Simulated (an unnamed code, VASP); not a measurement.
Timings for TiAu: PBE, HSE06 and more

The system is a crystal of composition TiAu. A relaxation of cell and atoms at the HSE06 level (2 atoms, 5×5×3 k mesh) finished in 54 s in the unnamed code, on one NVIDIA H100 GPU and 2 threads of an AMD EPYC 7R13 (Zen 3).

Starting cell: 2 atoms, space group P-6m2, edges of 2.986, 2.986 and 4.554 Å, angles of 90°, 90° and 120°, 17.59 Å³ per atom. Relaxations of cell and atoms, computed with the unnamed code. Settings: no spin polarisation.

Method  Basis        k mesh   Relaxed volume (Å³/atom)  Gap (eV)  Wall time  Hardware
PBE     PAW, 420 eV  10×10×6  17.43                     none      11 s       2 threads, Intel Xeon at 2.7 GHz
RPBE    PAW, 420 eV  10×10×6  18.09                     none      16 s       2 threads, Intel Xeon at 2.7 GHz
r²SCAN  PAW, 500 eV  10×10×6  17.35                     none      45 s       2 threads, Arm Neoverse V1
HSE06   PAW, 420 eV  5×5×3    16.76                     none      54 s       1 × NVIDIA H100 + 2 threads, AMD EPYC 7R13 (Zen 3)
PBE0    PAW, 420 eV  5×5×3    17.02                     none      44 s       1 × NVIDIA H100 + 2 threads, AMD EPYC 7R13 (Zen 3)

No ratio to PBE is drawn for r²SCAN, HSE06 or PBE0, since the runs differ in hardware and settings.

The starting cell is the same as at the start above. Relaxations of cell and atoms, run with VASP 6.6.1. Settings: no spin polarisation.

Method  Basis                    k mesh  Relaxed volume (Å³/atom)  Gap (eV)
LDA     PAW (Au, Ti_sv), 600 eV  8×8×6   16.07                     none
r²SCAN  PAW (Au, Ti_sv), 600 eV  8×8×6   17.37                     none
B3LYP   PAW (Au, Ti_sv), 500 eV  5×5×3   17.88                     none

The cell relaxes to 17.37 Å³ per atom with r²SCAN, against 16.07 with LDA.

Each step of the B3LYP run was launched with:
    mpirun -np 1 vasp_std > vasp.out

Each time is the wall time of a single run on a shared host, where other jobs can slow it. Other jobs may have used the GPU too. The times of the unnamed code are those of a development build of December 2026. The 5×5×3 mesh is coarse, and a denser one would cost more. The results hold for the settings shown, and need not be converged.
